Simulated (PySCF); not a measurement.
# The cost of calculations on C12H21NO3

C12H21NO3 (SMILES C=CC(=O)OC1CC(C)(C)N(O)C(C)(C)C1) has 37 atoms, and is taken here as neutral and with spin multiplicity 1. An NMR calculation at the B3LYP/pcSseg-1 level (377 basis functions) finished in 3.8 min in PySCF, on 1 thread of an Intel Xeon Platinum 8375C (Ice Lake).

Neighbour distances include: N–O 1.43 Å, C–O 1.21 to 1.43 Å, C–N 1.47 Å, C–C 1.32 to 1.54 Å. NMR calculations, computed with PySCF 2.14.0 (with in-house routines). Settings: pcSseg-1 (377 functions); density fitting. Hardware for each run: 1 thread of an Intel Xeon Platinum 8375C (Ice Lake).
- PBE: 7.1 min; mean C shielding 111.7 ppm, mean H shielding 29.18 ppm, HOMO–LUMO gap 2.58 eV
- B3LYP: 3.8 min; mean C shielding 110.6 ppm, mean H shielding 29.42 ppm, HOMO–LUMO gap 4.53 eV
- PBE0: 5.8 min; mean C shielding 116.7 ppm, mean H shielding 29.29 ppm, HOMO–LUMO gap 4.97 eV

No ratio to PBE is drawn for B3LYP or PBE0, because of possibly different loads on the hosts.

Each time is the wall time of a single run on a host shared with other jobs, which makes it rough. Results belong to these settings; their convergence is not shown here.
